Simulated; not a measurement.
# The cost of calculations on CdH2O2

CdH2O2 has 5 atoms, and is taken here as neutral and with spin multiplicity 1. A run at the r²SCAN-D4/def2-SVP level (69 basis functions) finished in 1.1 s, on 2 threads of an Arm Neoverse V1.

Neighbour distances: Cd–O 1.97 to 2.39 Å, O–O 1.45 Å, Cd–H 1.59 Å, O–H 0.97 Å. Single points, computed with an electronic-structure code. Each run used 2 threads of an Arm Neoverse V1.

| Method | Basis | Energy (hartree) | HOMO–LUMO gap (eV) | Wall time | Notes |
| --- | --- | --- | --- | --- | --- |
| r²SCAN-D4 | def2-SVP (69 functions) | −319.10757 | 2.90 | 1.1 s | no search from other starts; core potential |
| HF | STO-3G (39 functions) | −5560.38370 | – | 0.28 s |  |

No ratio is drawn from the two times, since the runs differ in settings.

The r²SCAN-D4/def2-SVP run was launched with `dft run input.yaml --threads 2 --pin off --max-ram 5220MiB --events-out events.jsonl --progress --plain --runs-dir runs`.

Each time is the wall time of a single run on a host shared with other jobs, which makes it rough. The program was a development build of December 2026, and later builds may differ in speed. Unless noted, its times include a search for a lower state from other starts. The results hold for the settings shown, and need not be converged.
